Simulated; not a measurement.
# The cost of calculations on CH5ClGeSi

CH5ClGeSi (SMILES [SiH3][CH2][Ge][Cl]) has 9 atoms, and is taken here as neutral and with spin multiplicity 3, which need not be its ground state. A run at the PBE0/def2-TZVPD level (225 basis functions) finished in 9.6 s, on 2 threads of an Intel Xeon 6975P-C (Granite Rapids). Every run below took under ten seconds.

Neighbour distances include: Ge–Cl 2.22 Å, Ge–C 1.99 Å, Si–C 1.89 Å, Si–H 1.49 to 1.50 Å. Single point, run with an electronic-structure code. Settings: def2-TZVPD (225 functions); unrestricted. PBE0 took 9.6 s on 2 threads of an Intel Xeon 6975P-C (Granite Rapids). Result: energy −2867.21659 hartree.

Another geometry was used too. Neighbour distances include: Ge–Cl 2.16 Å, Ge–C 2.04 Å, Si–C 1.90 Å, Si–H 1.46 to 1.47 Å. Single point, run with an electronic-structure code. Settings: def2-SVP (107 functions); unrestricted; no search from other starts. r²SCAN-D4 took 2.7 s on 2 threads of an Intel Xeon 6975P-C (Granite Rapids). Result: energy −2867.15476 hartree.

The PBE0/def2-TZVPD run was launched with `dft run input.yaml --threads 2 --pin off --max-ram 4350MiB --events-out events.jsonl --progress --plain --runs-dir runs`.

Each time is the wall time of a single run on a host shared with other jobs, which makes it rough. The times of the program are those of a development build of December 2026. Unless noted, its times include a search for a lower state from other starts. Results belong to these settings; their convergence is not shown here.
